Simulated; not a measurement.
How long does CCSD(T) take for C6H6FN?

C6H6FN (SMILES N#CC=C1CC(F)C1) has 14 atoms, and is taken here as neutral and with spin multiplicity 1. A run at the CCSD(T)/def2-SVP level (142 basis functions) took 31 s, on 4 threads of an Arm Neoverse V1. Every run below took under a minute.

Neighbour distances: C–F 1.38 Å, C–N 1.18 Å, C–C 1.35 to 1.55 Å, C–H 1.10 to 1.11 Å. Single points, computed with an electronic-structure code. Each one ran with 4 threads of an Arm Neoverse V1.

Method   Basis                       Energy (hartree)  Correlation energy (hartree)  Wall time  Notes
MP2      def2-TZVPP (332 functions)  −386.06834        −1.39308                      9.3 s      8 frozen orbitals
CCSD(T)  def2-SVP (142 functions)    −385.45420        −1.22182                      31 s       8 frozen orbitals

No cost ratio is given, since the runs differ in settings.

Another geometry was used too. Neighbour distances: C–F 1.37 Å, C–N 1.15 Å, C–C 1.33 to 1.54 Å, C–H 1.08 to 1.09 Å. Single point, run with an electronic-structure code. Settings: def2-SVP (142 functions); no search from other starts. r²SCAN-D4 took 1.8 s on 4 threads of an Arm Neoverse V1. Result: energy −386.27350 hartree.

The CCSD(T)/def2-SVP run was launched with:
    dft run input.yaml --threads 4 --pin off --max-ram 7830MiB --events-out events.jsonl --progress --plain --runs-dir runs

Times are wall-clock times, each measured once on a host shared with other jobs, which makes it rough. The program was a development build of December 2026, and later builds may differ in speed. Unless noted, its times include a search for a lower state from other starts. Results belong to these settings; their convergence is not shown here.
